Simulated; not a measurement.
# How long does CCSD(T) take for C4Sn?

C4Sn has 5 atoms, and is taken here as neutral and with spin multiplicity 1. A run at the CCSD(T)/def2-TZVPP level (174 basis functions) took 46 s, on 4 threads of an Arm Neoverse V1, building on an earlier run. Every run below took under a minute.

Neighbour distances: Sn–C 1.98 Å, C–C 1.27 to 1.31 Å. Single points, computed with an electronic-structure code. Settings: no search from other starts. Each one ran with 4 threads of an Arm Neoverse V1.

| Method | Basis | Energy (hartree) | Correlation energy (hartree) | HOMO–LUMO gap (eV) | Wall time | Notes |
| --- | --- | --- | --- | --- | --- | --- |
| LDA | def2-TZVP (174 functions) | −364.84165 | – | 1.46 | 0.80 s | core potential; started from an earlier run |
| PBE | def2-SVPD (112 functions) | −366.22029 | – | – | 0.85 s | core potential |
| r²SCAN-D4 | def2-TZVP (174 functions) | −366.56593 | – | 2.07 | 2.8 s | core potential; started from an earlier run |
| HF | STO-3G (47 functions) | −6112.60757 | – | 7.71 | 0.25 s |  |
| B3LYP-D4 | def2-TZVP (174 functions) | −366.66118 | – | 2.88 | 1.9 s | core potential; started from an earlier run |
| PBE0-D4 | def2-TZVP (174 functions) | −366.38619 | – | 3.20 | 2.3 s | core potential; started from an earlier run |
| MP2 | def2-TZVP (174 functions) | −365.54445 | −0.88567 | – | 2.2 s | 8 frozen orbitals; core potential; started from an earlier run |
| RPA@PBE | def2-TZVP (174 functions) | −365.91465 | −1.31550 | – | 3.2 s | 8 frozen orbitals; core potential; started from an earlier run |
| CCSD(T) | def2-TZVPP (174 functions) | −365.58197 | −0.92319 | – | 46 s | 8 frozen orbitals; core potential; started from an earlier run |

No ratio to PBE/def2-SVPD is drawn for the higher levels, since the runs differ in settings.

The CCSD(T)/def2-TZVPP run was launched with `dft run in.yaml --threads 4 --pin off --events-out ev --progress --plain --max-ram 4787MiB`.

Each time is the wall time of a single run on a host shared with other jobs, which makes it rough. The program was a development build of December 2026, and later builds may differ in speed. The results hold for the settings shown, and need not be converged.
